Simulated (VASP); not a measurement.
# The cost of calculations on BeZrB

The system is a crystal of composition BeZrB. A relaxation of cell and atoms at the r²SCAN-D4 level (3 atoms, 9×9×8 k mesh) finished in 7.4 min in VASP, with 1 MPI rank on an AMD EPYC (Zen 5).

Starting cell: 3 atoms, space group P-6m2, edges of 3.413, 3.413 and 3.496 Å, angles of 90°, 90° and 120°, 11.76 Å³ per atom. Relaxations of cell and atoms, run with VASP 6.6.1. Settings: no spin polarisation.

| Method | Basis | k mesh | Relaxed volume (Å³/atom) | Gap (eV) | Wall time | Hardware |
| --- | --- | --- | --- | --- | --- | --- |
| PBEsol | PAW (B, Be, Zr_sv), 600 eV | 15×15×12 | 11.50 | none | 4.0 min | 1 MPI rank, Intel Xeon 6975P-C (Granite Rapids) |
| r²SCAN-D4 | PAW (B, Be, Zr_sv), 660 eV | 9×9×8 | 11.68 | none | 7.4 min | 1 MPI rank, AMD EPYC (Zen 5) |

No ratio is drawn from the two times, since the runs differ in hardware and settings. The time of r²SCAN-D4 includes a first relaxation with PBE, which took 67 s.

Each step of the r²SCAN-D4 run was launched with `mpirun -np 1 vasp_std > vasp.out`.

Times are wall-clock times, each measured once on a host shared with other jobs, which makes it rough. The results hold for the settings shown, and need not be converged.
